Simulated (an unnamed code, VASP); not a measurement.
# Timings for Pb10Sn2Te12: HSE06 and more

The system is an interface cell of composition Pb10Sn2Te12. A run at the HSE06 level (24 atoms, 4×4×1 k mesh) finished in 55 s in the unnamed code, on one NVIDIA GB300 GPU and 8 threads of an Arm Neoverse V2.

Cell: 24 atoms, edges of 4.554, 4.554 and 38.508 Å, angles of 90°. Single points with forces, populations and analysis of states, run with the unnamed code. Settings: a 4×4×1 k mesh; no spin polarisation. Each one ran with one NVIDIA GB300 GPU and 8 threads of an Arm Neoverse V2.

| Method | Basis | Gap (eV) | Largest force (eV/Å) | Wall time |
| --- | --- | --- | --- | --- |
| r²SCAN | PAW, 500 eV | 0.76 | 0.023 | 6.2 s |
| HSE06 | PAW, 420 eV | 0.86 | 0.025 | 55 s |

No ratio is drawn from the two times, since the runs differ in settings.

The cell is the same as above. Single points with forces and stress, run with VASP 6.6.1. Settings: no spin polarisation.

| Method | Basis | k mesh | Gap (eV) | Largest force (eV/Å) | Hardware |
| --- | --- | --- | --- | --- | --- |
| PBEsol | PAW (Pb_d, Sn_d, Te), 400 eV | 6×6×1 | 0.47 | 0.004 | 1 MPI rank, Intel Xeon |
| r²SCAN | PAW (Pb_d, Sn_d, Te), 440 eV | 4×4×1 | 0.76 | 0.024 | 1 MPI rank, AMD EPYC (Zen 5) |

The HSE06 run was launched with `dft run in.yaml --threads 8 --pin off --max-ram 118750MiB --runs-dir r --events-out ev --progress --plain --backend cuda --devices 0,`.

Times are wall-clock times, each measured once on a host shared with other jobs, which makes it rough. Other jobs may have used the GPU too. The times of the unnamed code are those of a development build of December 2026. Gaps lie between the cell's highest filled and lowest empty level on the k mesh. Results belong to these settings; their convergence is not shown here.
